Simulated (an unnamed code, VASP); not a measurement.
# How long does HSE06 take for Ga8N8H4?

The system is a slab of composition Ga8N8H4. A run at the HSE06 level (20 atoms, 4×2×1 k mesh) finished in 65 s in the unnamed code, on 8 threads of an Intel Xeon Platinum 8175M (Skylake).

Cell: 20 atoms, edges of 3.189, 5.185 and 25.206 Å, angles of 90°. Single points with forces, computed with the unnamed code. Settings: plane waves to 420 eV with PAW; a 4×2×1 k mesh; no spin polarisation.

| Method | Gap (eV) | Largest force (eV/Å) | Wall time | Hardware | Notes |
| --- | --- | --- | --- | --- | --- |
| PBE | 2.62 | 0.186 | 3.8 s | 8 threads, Arm Neoverse V1 |  |
| HSE06 | 3.90 | 0.377 | 65 s | 8 threads, Intel Xeon Platinum 8175M (Skylake) | also fields on a grid |

No cost ratio is given, since the runs differ in hardware and settings. The gap is 1.28 eV wider with HSE06 than with PBE.

Cell: 20 atoms, edges of 3.189, 5.185 and 25.206 Å, angles of 90°. Its atoms' positions may differ from those above. Single point with forces and stress, computed with VASP 6.6.1. Settings: plane waves to 580 eV with PAW (Ga_d, H, N); a 6×4×1 k mesh; no spin polarisation. r²SCAN result: gap 3.15 eV, largest force 3.701 eV/Å.

The forces show that the atoms are well away from equilibrium.

The HSE06 run was launched with `dft run input.yaml --threads 8 --pin off --max-ram 12288MiB --backend cpu --events-out ev --progress --plain --runs-dir out`.

Times are wall-clock times, each measured once on a host shared with other jobs, which makes it rough. The times of the unnamed code are those of a development build of December 2026. Gaps lie between the cell's highest filled and lowest empty level on the k mesh. Results belong to these settings; their convergence is not shown here.
